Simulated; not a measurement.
# TiIn20As20Cl4: results and run times by method

The system is a slab of composition TiIn20As20Cl4. A run at the HSE06-D3(BJ) level (45 atoms, 2×2×1 k mesh) took 3.2 min, on one NVIDIA H100 GPU and 4 threads of an AMD EPYC 7R13 (Zen 3). Every run below took under five minutes.

Cell: 45 atoms, edges of 8.567, 12.116 and 24.067 Å, angles of 90°. Single points, computed with an electronic-structure code. Settings: a 2×2×1 k mesh; no spin polarisation. Hardware for each run: one NVIDIA H100 GPU and 4 threads of an AMD EPYC 7R13 (Zen 3).
- LDA (plane waves to 420 eV with PAW; also forces): 59 s; gap 0.21 eV, largest force 1.298 eV/Å
- PBE-D4 (plane waves to 420 eV with PAW; also forces): 50 s; gap 0.32 eV, largest force 1.070 eV/Å
- r²SCAN (plane waves to 500 eV with PAW; also forces): 57 s; gap 0.55 eV, largest force 1.225 eV/Å
- HSE06-D3(BJ) (plane waves to 420 eV with PAW): 3.2 min; gap 0.83 eV

No ratio to PBE-D4 is drawn for r²SCAN or HSE06-D3(BJ), since the runs differ in settings. The gap is 0.51 eV wider with HSE06-D3(BJ) than with PBE-D4. The forces show that the atoms are well away from equilibrium. A busy host probably lengthened the run of LDA.

Times are wall-clock times, each measured once on a shared host, where other jobs can slow it. Other jobs may have used the GPU too. The program was a development build of December 2026, and later builds may differ in speed. Gaps lie between the cell's highest filled and lowest empty level on the k mesh. The results hold for the settings shown, and need not be converged.
